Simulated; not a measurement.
# How long does HSE06 take for Si127S?

The system is a supercell of composition Si127S with a charge of +2 per cell. A run at the HSE06 level (128 atoms, 1×1×1 shifted k mesh) needed 77 s, on one NVIDIA GB300 GPU and 8 threads of an Arm Neoverse V2. Every run below took under five minutes.

Cell: 128 atoms, edges of 15.366 Å, angles of 60°, 20.04 Å³ per atom. Single points with forces, populations and analysis of states, run with an electronic-structure code. Settings: a 1×1×1 shifted k mesh; no spin polarisation; symmetry off. Each one ran with one NVIDIA GB300 GPU and 8 threads of an Arm Neoverse V2.

| Method | Basis | Gap (eV) | Largest force (eV/Å) | Wall time |
| --- | --- | --- | --- | --- |
| r²SCAN | PAW, 500 eV | 0.47 | 0.050 | 14 s |
| HSE06 | PAW, 420 eV | 0.91 | 0.046 | 77 s |

No cost ratio is given, since the runs differ in settings.

The HSE06 run was launched with `dft run in.yaml --threads 8 --pin off --max-ram 118750MiB --runs-dir r --events-out ev --progress --plain --backend cuda --devices 0,`.

Each time is the wall time of a single run on a host shared with other jobs, which makes it rough. Other jobs may have used the GPU too. The program was a development build of December 2026, and later builds may differ in speed. Gaps lie between the cell's highest filled and lowest empty level on the k mesh. Results belong to these settings; their convergence is not shown here.
